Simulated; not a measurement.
Timings for C2H7GaO2: LDA, CCSD(T) and more

C2H7GaO2 has 12 atoms, and is taken here as neutral and with spin multiplicity 1. A run at the CCSD(T)/def2-TZVPP level (270 basis functions) took 5.8 min, on 4 threads of an Arm Neoverse V1.

Neighbour distances include: Ga–O 1.88 to 2.20 Å, Ga–C 1.96 Å, C–O 1.35 to 1.48 Å, Ga–H 1.57 Å. Single points, run with an electronic-structure code. Hardware for each run: 4 threads of an Arm Neoverse V1.

Method     Basis                       Energy (hartree)  Correlation energy (hartree)  HOMO–LUMO gap (eV)  Dipole (D)  Wall time  Notes
LDA        def2-TZVPP (270 functions)  −2150.98398       –                             4.42                –           1.6 s
revPBE-D4  def2-TZVPP (270 functions)  −2155.65278       –                             4.62                –           2.5 s
B97M-V     def2-TZVPP (270 functions)  −2155.43112       –                             5.16                –           12 s
r²SCAN-D4  def2-TZVPP (270 functions)  −2155.71484       –                             5.29                1.97        6.0 s      also forces
HSE06-D4   def2-TZVPP (270 functions)  −2155.32629       –                             6.13                –           4.2 s
PBE0-D4    def2-TZVPP (270 functions)  −2155.33907       –                             6.90                –           3.9 s
ωB97X-V    def2-TZVPP (270 functions)  −2155.59623       –                             11.23               –           10 s
B2PLYP     def2-TZVPP (270 functions)  −2155.30741       –                             –                   –           7.0 s      13 frozen orbitals
MP2        def2-QZVPP (527 functions)  −2154.32477       −1.37161                      –                   –           32 s       13 frozen orbitals
RPA@PBE    def2-TZVPP (270 functions)  −2154.50623       −1.68193                      –                   –           7.0 s      13 frozen orbitals
CCSD(T)    def2-TZVPP (270 functions)  −2154.03227       −1.13005                      –                   –           5.8 min    13 frozen orbitals

At the same numerical settings on the same kind of machine, B2PLYP/def2-TZVPP took about 4.5 times as long as LDA/def2-TZVPP, RPA@PBE/def2-TZVPP about 4.5 times and CCSD(T)/def2-TZVPP about 230 times. No ratio to LDA/def2-TZVPP is drawn for r²SCAN-D4/def2-TZVPP or MP2/def2-QZVPP, since the runs differ in settings.

The CCSD(T)/def2-TZVPP run was launched with:
    dft run in.yaml --threads 4 --pin off --events-out ev --progress --plain --max-ram 10444MiB

Each time is the wall time of a single run on a shared host, where other jobs can slow it. The times of the program are those of a development build of December 2026. Unless noted, its times include a search for a lower state from other starts. Results belong to these settings; their convergence is not shown here.
